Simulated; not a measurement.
# The cost of calculations on ZrIF3

ZrIF3 has 5 atoms, and is taken here with a charge of +1 and with spin multiplicity 2. A run at the PBE0-D4/def2-TZVP level (183 basis functions) needed 59 s, on 4 threads of an Arm Neoverse V2, building on an earlier run.

Neighbour distances: Zr–I 2.71 Å, Zr–F 1.89 Å. Single points, computed with an electronic-structure code. Settings: def2-TZVP (183 functions); unrestricted; no search from other starts; core potential; started from an earlier run. Each one ran with 4 threads of an Arm Neoverse V2.

| Method | Energy (hartree) | Wall time |
| --- | --- | --- |
| PBE-D4 | −644.10762 | 18 s |
| r²SCAN-D4 | −644.39978 | 1.7 min |
| PBE0-D4 | −644.08929 | 59 s |

No ratio to PBE-D4 is drawn for r²SCAN-D4 or PBE0-D4, because of a start from an earlier run.

The PBE0-D4 run was launched with `dft run in.yaml --threads 4 --pin off --events-out ev --progress --plain --max-ram 3916MiB`.

Each time is the wall time of a single run on a shared host, where other jobs can slow it. The times of the program are those of a development build of December 2026. Results belong to these settings; their convergence is not shown here.
